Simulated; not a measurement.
# CClSi: results and run times by method

CClSi (SMILES [C+]#[Si]Cl) has 3 atoms, and is taken here with a charge of +1 and with spin multiplicity 1. A run at the r²SCAN-D4/def2-SVP level (50 basis functions) took 4.5 s, on 1 thread of an Intel Xeon Platinum 8259CL (Cascade Lake). Every run below took under ten seconds.

Neighbour distances: Si–Cl 1.90 Å, Si–C 1.76 Å. Single points, computed with an electronic-structure code. Hardware for each run: 1 thread of an Intel Xeon Platinum 8259CL (Cascade Lake).
- r²SCAN-D4 (def2-SVP, 50 functions; no search from other starts): 4.5 s; energy −786.88132 hartree
- HF (STO-3G, 23 functions): 0.71 s; energy −777.08192 hartree

No cost ratio is given, since the runs differ in settings.

The r²SCAN-D4/def2-SVP run was launched with `dft run input.yaml --threads 1 --pin off --max-ram 2610MiB --events-out events.jsonl --progress --plain --runs-dir runs`.

Times are wall-clock times, each measured once on a host shared with other jobs, which makes it rough. The times of the program are those of a development build of December 2026. Unless noted, its times include a search for a lower state from other starts. The results hold for the settings shown, and need not be converged.
